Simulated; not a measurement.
How long does CCSD(T) take for C5H5Cl3?

C5H5Cl3 (SMILES ClC(Cl)(Cl)C1=CCC1) has 13 atoms, and is taken here as neutral and with spin multiplicity 1. A run at the CCSD(T)/def2-SVP level (149 basis functions) took 42 s, on 4 threads of an Arm Neoverse V1. Every run below took under a minute.

Neighbour distances: C–Cl 1.79 to 1.81 Å, C–C 1.35 to 1.57 Å, C–H 1.09 to 1.10 Å. Single points, run with an electronic-structure code. Each run used 4 threads of an Arm Neoverse V1.

Method   Basis                       Energy (hartree)  Correlation energy (hartree)  Wall time  Notes
MP2      def2-TZVPP (351 functions)  −1572.16266       −1.38911                      21 s       20 frozen orbitals
CCSD(T)  def2-SVP (149 functions)    −1571.27626       −1.19013                      42 s       20 frozen orbitals

No cost ratio is given, since the runs differ in settings.

Another geometry was used too. Neighbour distances: C–Cl 1.77 to 1.79 Å, C–C 1.33 to 1.55 Å, C–H 1.07 to 1.09 Å. Single point, run with an electronic-structure code. Settings: def2-SVP (149 functions); no search from other starts. r²SCAN-D4 took 3.3 s on 4 threads of an Arm Neoverse V1. Result: energy −1573.30191 hartree.

The CCSD(T)/def2-SVP run was launched with:
    dft run input.yaml --threads 4 --pin off --max-ram 7830MiB --events-out events.jsonl --progress --plain --runs-dir runs

Each time is the wall time of a single run on a host shared with other jobs, which makes it rough. The program was a development build of December 2026, and later builds may differ in speed. Unless noted, its times include a search for a lower state from other starts. The results hold for the settings shown, and need not be converged.
